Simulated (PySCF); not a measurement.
# What CAM-B3LYP and PBE0 cost for KH2OCl

KH2OCl has 5 atoms, and is taken here as neutral and with spin multiplicity 1. An NMR calculation at the PBE0/aug-pcSseg-2 level (216 basis functions) finished in 11 s in PySCF, on 1 thread of an AMD EPYC 9R45 (Zen 5).

Neighbour distances: K–Cl 2.81 Å, K–O 2.58 Å, K–H 2.58 Å, O–H 0.96 to 0.99 Å. TDDFT calculation with polarisability, computed with PySCF 2.14.0 (with in-house routines). Settings: def2-SVPD (93 functions); density fitting. CAM-B3LYP (6 singlets and 2 triplets) took 2.6 s on 1 thread of an AMD EPYC 9R45 (Zen 5). Result: lowest singlet excitation 4.88 eV, HOMO–LUMO gap 7.02 eV.

The geometry is the same as above. NMR calculation with field gradients, run with PySCF 2.14.0 (with in-house routines). Settings: aug-pcSseg-2 (216 functions); density fitting. PBE0 took 11 s on 1 thread of an AMD EPYC 9R45 (Zen 5). Result: mean H shielding 26.71 ppm, HOMO–LUMO gap 5.41 eV.

Times are wall-clock times, each measured once on a shared host, where other jobs can slow it. Results belong to these settings; their convergence is not shown here.
